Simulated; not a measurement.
# The cost of calculations on NaNH2SO

NaNH2SO has 6 atoms, and is taken here as neutral and with spin multiplicity 1. A run at the r²SCAN-D4/def2-SVP level (71 basis functions) took 1.4 s, on 2 threads of an Arm Neoverse V1.

Neighbour distances include: Na–S 2.53 Å, N–S 1.75 Å, Na–O 2.72 Å, Na–N 2.64 Å. Single points, computed with an electronic-structure code. Each one ran with 2 threads of an Arm Neoverse V1.

| Method | Basis | Energy (hartree) | Wall time | Notes |
| --- | --- | --- | --- | --- |
| r²SCAN-D4 | def2-SVP (71 functions) | −691.21584 | 1.4 s | no search from other starts |
| HF | STO-3G (30 functions) | −681.71695 | 0.10 s |  |

No cost ratio is given, since the runs differ in settings.

The r²SCAN-D4/def2-SVP run was launched with `dft run input.yaml --threads 2 --pin off --max-ram 4350MiB --events-out events.jsonl --progress --plain --runs-dir runs`.

Each time is the wall time of a single run on a shared host, where other jobs can slow it. The times of the program are those of a development build of December 2026. Unless noted, its times include a search for a lower state from other starts. The results hold for the settings shown, and need not be converged.
